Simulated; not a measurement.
# Ta4PtSi: results and run times by method

The system is a crystal of composition Ta4PtSi. A run at the r²SCAN level (12 atoms, 6×6×6 k mesh) needed 29 s, on 1 thread of an AMD EPYC 9R45 (Zen 5). Every run below took under five minutes.

Cell: 12 atoms, space group P4/mcc, edges of 6.326, 6.326 and 5.116 Å, angles of 90°, 17.06 Å³ per atom. Single points with forces and stress, computed with an electronic-structure code. Settings: a 6×6×6 k mesh; no spin polarisation. Each run used 1 thread of an AMD EPYC 9R45 (Zen 5).

| Method | Basis | Gap (eV) | Pressure (GPa) | Largest force (eV/Å) | Wall time | Notes |
| --- | --- | --- | --- | --- | --- | --- |
| PBE | PAW, 420 eV | none | 0.0 | 0.000 | 69 s | also bands on a path, DOS, populations and fields on a grid |
| r²SCAN | PAW, 500 eV | none | −3.5 | 0.124 | 29 s |  |

No ratio is drawn from the two times, since the runs differ in settings.

The r²SCAN run was launched with `dft run input.yaml --threads 1 --pin off --max-ram 2560MiB --backend cpu --events-out ev --progress --plain --runs-dir out`.

Each time is the wall time of a single run on a host shared with other jobs, which makes it rough. The times of the program are those of a development build of December 2026. Results belong to these settings; their convergence is not shown here.
